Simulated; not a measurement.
How long does CCSD(T) take for C2H6Cl?

C2H6Cl has 9 atoms, and is taken here as neutral and with spin multiplicity 2. A run at the CCSD(T)/def2-TZVPP level (188 basis functions) finished in 50 s, on 4 threads of a virtual AMD Turin.

Neighbour distances: C–Cl 1.77 Å, C–H 1.08 to 1.09 Å. No bond of normal length joins CH3Cl and CH3, which come within 2.58 Å. Single points, computed with an electronic-structure code. Settings: unrestricted. Each run used 4 threads of a virtual AMD Turin.

Method     Basis                       Energy (hartree)  Correlation energy (hartree)  Wall time  Notes
LDA        def2-TZVPP (188 functions)  −537.70243        –                             0.86 s
PBE-D4     def2-TZVPP (188 functions)  −539.68525        –                             1.3 s
B97M-V     def2-TZVPP (188 functions)  −539.87176        –                             3.8 s
r²SCAN-D4  def2-TZVPP (188 functions)  −539.91156        –                             2.3 s
HF         STO-3G (25 functions)       −532.79912        –                             0.20 s
B3LYP-D4   def2-TZVPP (188 functions)  −540.02491        –                             1.6 s
PBE0-D4    def2-TZVPP (188 functions)  −539.74064        –                             1.8 s
ωB97M-V    def2-TZVPP (188 functions)  −539.90718        –                             3.5 s
B2PLYP     def2-TZVPP (188 functions)  −539.78101        –                             2.2 s      7 frozen orbitals
MP2        def2-QZVPP (364 functions)  −539.31116        −0.57508                      8.0 s      7 frozen orbitals
RPA@PBE    def2-TZVPP (188 functions)  −539.62572        −0.93528                      3.2 s      7 frozen orbitals
CCSD(T)    def2-TZVPP (188 functions)  −539.32419        −0.60507                      50 s       7 frozen orbitals

No ratio to PBE-D4/def2-TZVPP is drawn for the higher levels, because of different settings or searches for a lower state.

The CCSD(T)/def2-TZVPP run was launched with:
    dft run in.yaml --threads 4 --pin off --events-out ev --progress --plain --max-ram 9574MiB

Times are wall-clock times, each measured once on a shared host, where other jobs can slow it. The times of the program are those of a development build of December 2026. Unless noted, its times include a search for a lower state from other starts. The results hold for the settings shown, and need not be converged.
